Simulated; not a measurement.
# Timings for C24H8ClMnN8: PBE, HSE06 and more

C24H8ClMnN8 has 42 atoms, and is taken here as neutral and with spin multiplicity 3, which need not be its ground state. A run at the HSE06-D4/def2-SVP level (537 basis functions) finished in 23 s, on one NVIDIA H100 GPU and 2 threads of an AMD EPYC 7R13 (Zen 3), building on an earlier run. Every run below took under a minute.

Neighbour distances include: Mn–Cl 2.16 Å, Mn–N 2.02 Å, C–N 1.17 to 1.37 Å, C–C 1.36 to 1.44 Å. Single points, run with an electronic-structure code. Settings: unrestricted; no search from other starts. Each run used one NVIDIA H100 GPU and 2 threads of an AMD EPYC 7R13 (Zen 3).

| Method | Basis | Energy (hartree) | Wall time | Notes |
| --- | --- | --- | --- | --- |
| BLYP-D4 | def2-SVP (537 functions) | −2967.20201 | 13 s | density fitting; started from an earlier run |
| PBE-D4 | def2-SVP (537 functions) | −2965.48616 | 14 s | density fitting; started from an earlier run |
| B97M-V | def2-SVP (537 functions) | −2967.00501 | 49 s | density fitting; started from an earlier run |
| r²SCAN-D4 | def2-SVP (537 functions) | −2966.63965 | 22 s | density fitting; started from an earlier run |
| HF | STO-3G (195 functions) | −2924.60524 | 7.0 s |  |
| HSE06-D4 | def2-SVP (537 functions) | −2965.44407 | 23 s | density fitting; started from an earlier run |
| PBE0-D4 | def2-SVP (537 functions) | −2965.52889 | 22 s | density fitting; started from an earlier run |

No ratio to PBE-D4/def2-SVP is drawn for the higher levels, because of a start from an earlier run. ⟨S²⟩ of the unrestricted determinant reaches 7.64, against 2.00 for a pure spin state.

The HSE06-D4/def2-SVP run was launched with `dft run in.yaml --threads 2 --pin off --events-out ev --progress --plain --max-ram 22528MiB --backend cuda --devices 0, --max-vram 18GiB`.

Times are wall-clock times, each measured once on a shared host, where other jobs can slow it. Other jobs may have used the GPU too. The times of the program are those of a development build of December 2026. Results belong to these settings; their convergence is not shown here.
